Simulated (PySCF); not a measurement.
Timings for C5H6BNO3: B3LYP and PBE0

C5H6BNO3 (SMILES C=CC1OB(O)OC1C#N) has 16 atoms, and is taken here as neutral and with spin multiplicity 1. An NMR calculation at the PBE0/pcSseg-1 level (200 basis functions) took 32 s in PySCF, on 1 thread of an Arm Neoverse V1. Every run below took under a minute.

Neighbour distances include: C–O 1.41 Å, B–O 1.34 to 1.39 Å, C–N 1.14 Å, C–C 1.32 to 1.58 Å. NMR calculation with field gradients, run with PySCF 2.14.0 (with in-house routines). Settings: pcSseg-1 (200 functions); density fitting; continuum solvent, tetrahydrofuran. PBE0 took 32 s on 1 thread of an Arm Neoverse V1. Result: mean C shielding 75.8 ppm, mean H shielding 26.09 ppm, HOMO–LUMO gap 7.75 eV.

Another geometry was used too. Neighbour distances include: C–O 1.40 to 1.41 Å, B–O 1.34 to 1.40 Å, C–N 1.15 Å, C–C 1.32 to 1.58 Å. Single point, run with PySCF 2.14.0 (with in-house routines). Settings: cc-pVDZ (170 functions); density fitting. B3LYP took 13 s on 1 thread of an Arm Neoverse V1. Result: energy −499.53490 hartree, HOMO–LUMO gap 7.27 eV, dipole 2.44 D.

Times are wall-clock times, each measured once on a host shared with other jobs, which makes it rough. Results belong to these settings; their convergence is not shown here.
